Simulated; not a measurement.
# GaAlH4Se: results and run times by method

GaAlH4Se has 7 atoms, and is taken here as neutral and with spin multiplicity 1. A run at the CCSD(T)/def2-TZVP level (157 basis functions) took 33 s, on 2 threads of an Arm Neoverse V2. Every run below took under a minute.

Neighbour distances: Al–Se 2.33 Å, Ga–Al 2.49 Å, Se–H 1.47 Å, Al–H 1.67 to 1.69 Å. Single points, computed with an electronic-structure code. Each run used 2 threads of an Arm Neoverse V2.
- PBE0 (def2-TZVPD, 190 functions; also forces): 6.3 s; energy −4570.63209 hartree, HOMO–LUMO gap 5.97 eV, dipole 1.11 D
- CCSD(T) (def2-TZVP, 157 functions; 23 frozen orbitals): 33 s; energy −4568.00277 hartree, correlation energy −0.62915 hartree

No ratio is drawn from the two times, since the runs differ in settings.

Another geometry was used too. Neighbour distances: Al–Se 2.30 Å, Ga–Al 2.68 Å, Se–H 1.45 Å, Al–H 1.65 to 1.66 Å. Single point, computed with an electronic-structure code. Settings: def2-SVP (102 functions); no search from other starts. r²SCAN-D4 took 1.4 s on 2 threads of an Arm Neoverse V2. Result: energy −4570.60280 hartree.

The CCSD(T)/def2-TZVP run was launched with `dft run input.yaml --threads 2 --pin off --max-ram 4350MiB --events-out events.jsonl --progress --plain --runs-dir runs`.

Times are wall-clock times, each measured once on a shared host, where other jobs can slow it. The times of the program are those of a development build of December 2026. Unless noted, its times include a search for a lower state from other starts. Results belong to these settings; their convergence is not shown here.
